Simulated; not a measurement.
# Timings for C4H8BNSi: HF and r²SCAN

C4H8BNSi (SMILES B[Si]1(N)C=CC=C1) has 15 atoms, and is taken here as neutral and with spin multiplicity 1. A run at the r²SCAN-D4/def2-SVP level (142 basis functions) finished in 1.8 s, on 2 threads of an Intel Xeon 6975P-C (Granite Rapids).

Neighbour distances include: Si–N 1.74 Å, Si–C 1.90 to 1.91 Å, B–Si 1.95 Å, C–C 1.34 to 1.45 Å. Single points, run with an electronic-structure code. Hardware for each run: 2 threads of an Intel Xeon 6975P-C (Granite Rapids).
- r²SCAN-D4 (def2-SVP, 142 functions; no search from other starts): 1.8 s; energy −525.84291 hartree, HOMO–LUMO gap 2.46 eV
- HF (STO-3G, 47 functions): 0.20 s; energy −517.93472 hartree

No ratio is drawn from the two times, since the runs differ in settings.

The r²SCAN-D4/def2-SVP run was launched with `dft run input.yaml --threads 2 --pin off --max-ram 5220MiB --events-out events.jsonl --progress --plain --runs-dir runs`.

Each time is the wall time of a single run on a shared host, where other jobs can slow it. The program was a development build of December 2026, and later builds may differ in speed. Unless noted, its times include a search for a lower state from other starts. Results belong to these settings; their convergence is not shown here.
